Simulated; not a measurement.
# How long does r²SCAN take for CH2NaOZn?

CH2NaOZn has 6 atoms, and is taken here as neutral and with spin multiplicity 2. A run at the r²SCAN-D4/def2-SVP level (84 basis functions) finished in 4.2 s, on 2 threads of an Arm Neoverse V2. Every run below took under ten seconds.

Neighbour distances include: Na–Zn 2.70 Å, Zn–O 2.22 Å, Na–O 2.41 Å, Na–C 2.71 Å. Single points, run with an electronic-structure code. Settings: unrestricted. Each one ran with 2 threads of an Arm Neoverse V2.
- r²SCAN-D4 (def2-SVP, 84 functions; no search from other starts): 4.2 s; energy −2055.55744 hartree
- HF (STO-3G, 39 functions): 7.5 s; energy −2029.50316 hartree

No cost ratio is given, since the runs differ in settings. ⟨S²⟩ of the unrestricted determinant reaches 2.78, against 0.75 for a pure spin state.

The r²SCAN-D4/def2-SVP run was launched with `dft run input.yaml --threads 2 --pin off --max-ram 4350MiB --events-out events.jsonl --progress --plain --runs-dir runs`.

Each time is the wall time of a single run on a host shared with other jobs, which makes it rough. The program was a development build of December 2026, and later builds may differ in speed. Unless noted, its times include a search for a lower state from other starts. Results belong to these settings; their convergence is not shown here.
